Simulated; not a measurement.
# What PBE and CCSD(T) cost for SnSiH4O

SnSiH4O has 7 atoms, and is taken here as neutral and with spin multiplicity 1. A run at the CCSD(T)/def2-TZVPP level (179 basis functions) took 80 s, on 2 threads of an Intel Xeon Platinum 8175M (Skylake). Every run below took under five minutes.

Neighbour distances include: Sn–Si 2.94 Å, Sn–O 2.22 Å, Si–O 1.82 Å, Sn–H 1.76 to 2.00 Å. Single points, run with an electronic-structure code. Settings: def2-TZVPP (179 functions); core potential. Each one ran with 2 threads of an Intel Xeon Platinum 8175M (Skylake).

| Method | Energy (hartree) | Correlation energy (hartree) | HOMO–LUMO gap (eV) | Wall time | Notes |
| --- | --- | --- | --- | --- | --- |
| PBE-D4 | −581.22698 | – | – | 2.9 s |  |
| r²SCAN-D4 | −581.46977 | – | – | 4.8 s |  |
| B3LYP-D4 | −581.56538 | – | – | 5.5 s |  |
| PBE0-D4 | −581.25765 | – | 4.25 | 4.8 s |  |
| ωB97M-V | −581.35440 | – | – | 12 s |  |
| CCSD(T) | −580.23178 | −0.73488 | – | 80 s | 10 frozen orbitals |

With matching settings and hardware, r²SCAN-D4 took about 1.7 times as long as PBE-D4, ωB97M-V about 4.0 times and CCSD(T) about 28 times.

The CCSD(T) run was launched with `dft run in.yaml --threads 2 --pin off --events-out ev --progress --plain --max-ram 4352MiB`.

Times are wall-clock times, each measured once on a shared host, where other jobs can slow it. The times of the program are those of a development build of December 2026. Unless noted, its times include a search for a lower state from other starts. Results belong to these settings; their convergence is not shown here.
